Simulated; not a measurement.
# What PBE and B3LYP cost for CH6Ga

CH6Ga has 8 atoms, and is taken here as neutral and with spin multiplicity 2. A geometry optimisation at the B3LYP/def2-SVP level (76 basis functions) finished in 21 s, on 2 threads of an Arm Neoverse V1. Every run below took under a minute.

Neighbour distances at the start: Ga–H 1.61 Å, C–H 1.10 to 1.11 Å. No bond of normal length joins GaH2 and CH4, which come within 2.78 Å. Geometry optimisation, run with an electronic-structure code. Settings: def2-SVP (76 functions); unrestricted. B3LYP took 21 s on 2 threads of an Arm Neoverse V1. Result: energy −1966.28081 hartree, dipole 0.27 D.

Neighbour distances at the start: Ga–H 1.62 Å, C–H 1.11 Å. No bond of normal length joins GaH2 and CH4, which come within 2.78 Å. Geometry optimisation, run with an electronic-structure code. Settings: def2-SVP (76 functions); unrestricted. PBE took 8.3 s on 2 threads of an Arm Neoverse V1. Result: energy −1965.85451 hartree, dipole 0.13 D.

The B3LYP run was launched with `dft run input.yaml --threads 2 --pin off --max-ram 3072MiB --backend cpu --events-out ev --progress --plain --runs-dir out`.

Each time is the wall time of a single run on a host shared with other jobs, which makes it rough. The times of the program are those of a development build of December 2026. Unless noted, its times include a search for a lower state from other starts. The results hold for the settings shown, and need not be converged.
